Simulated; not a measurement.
# ZnS5: results and run times by method

The system is a crystal of composition ZnS5. A run at the r²SCAN level (6 atoms, 10×10×4 k mesh) took 2.9 min, on 1 thread of an Intel Xeon at 2.5 GHz (Skylake/Cascade Lake).

Cell: 6 atoms, space group Cm, edges of 4.001, 4.001 and 9.471 Å, angles of 98.7°, 98.7° and 58°, 21.10 Å³ per atom. Single points with forces and stress, computed with an electronic-structure code. Settings: a 10×10×4 k mesh; no spin polarisation. Each run used 1 thread of an Intel Xeon at 2.5 GHz (Skylake/Cascade Lake).
- PBE (plane waves to 420 eV with PAW; also bands on a path, DOS, Bader charges, populations and fields on a grid): 6.5 min; no gap, pressure 0.0 GPa, largest force 0.008 eV/Å
- r²SCAN (plane waves to 500 eV with PAW): 2.9 min; no gap, pressure −1.8 GPa, largest force 0.236 eV/Å

No cost ratio is given, since the runs differ in settings.

The r²SCAN run was launched with `dft run input.yaml --threads 1 --pin off --max-ram 2560MiB --backend cpu --events-out ev --progress --plain --runs-dir out`.

Each time is the wall time of a single run on a shared host, where other jobs can slow it. The program was a development build of December 2026, and later builds may differ in speed. Results belong to these settings; their convergence is not shown here.
